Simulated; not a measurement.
# CHOSi at 6 levels of theory: results, times and hardware

CHOSi has 4 atoms, and is taken here as neutral and with spin multiplicity 2. A run at the CCSD(T)/def2-TZVPP level (118 basis functions) took 25 s, on 2 threads of an Arm Neoverse V1.

Neighbour distances: Si–O 1.52 Å, Si–C 1.86 Å, Si–H 1.49 Å. Single points, run with an electronic-structure code. Settings: def2-TZVPP (118 functions); unrestricted. Each one ran with 2 threads of an Arm Neoverse V1.
- PBE-D4: 14 s; energy −402.99692 hartree
- r²SCAN-D4: 23 s; energy −403.18861 hartree
- B3LYP-D4: 9.0 s; energy −403.29621 hartree
- PBE0-D4: 11 s; energy −403.01647 hartree
- ωB97M-V: 33 s; energy −403.21191 hartree
- CCSD(T) (7 frozen orbitals): 25 s; energy −402.60668 hartree, correlation energy −0.47280 hartree

No ratio to PBE-D4 is drawn for the higher levels, because of different settings or searches for a lower state. ⟨S²⟩ of the unrestricted determinant reaches 1.46, against 0.75 for a pure spin state.

The CCSD(T) run was launched with `dft run in.yaml --threads 2 --pin off --events-out ev --progress --plain --max-ram 4352MiB`.

Times are wall-clock times, each measured once on a shared host, where other jobs can slow it. The times of the program are those of a development build of December 2026. Unless noted, its times include a search for a lower state from other starts. The results hold for the settings shown, and need not be converged.
